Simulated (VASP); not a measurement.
How long does HSE06 take for Ga13Al3N16?

The system is a periodic cell of composition Ga13Al3N16. A run at the HSE06 level (96 atoms, 1×1×1 k mesh) needed 28 min in VASP, on one NVIDIA H100 GPU and 1 MPI rank on an AMD EPYC 7R13 (Zen 3).

Cell: 96 atoms, space group P1, edges of 9.450, 11.016 and 10.322 Å, angles of 90°, 11.19 Å³ per atom. Single points with forces and stress, run with VASP 6.6.1. Settings: plane waves to 520 eV with PAW (Al, Ga_d, N); no spin polarisation. Each run used one NVIDIA H100 GPU and 1 MPI rank on an AMD EPYC 7R13 (Zen 3).

Method  k mesh         Gap (eV)  Pressure (GPa)  Largest force (eV/Å)  Wall time  Notes
PBEsol  1×1×1 shifted  4.81      −0.2            0.011                 3.3 min
HSE06   1×1×1          3.64      −0.4            0.238                 28 min     PRECFOCK = Fast

No ratio is drawn from the two times, since the runs differ in settings. The time of HSE06 includes a first step with PBE, which took 1.8 min.

Each step of the HSE06 run was launched with:
    mpirun -np 1 vasp_gam > vasp.out

Times are wall-clock times, each measured once on a host shared with other jobs, which makes it rough. Other jobs may have used the GPU too. Gaps are read on the k mesh, which can miss the band edges. The results hold for the settings shown, and need not be converged.
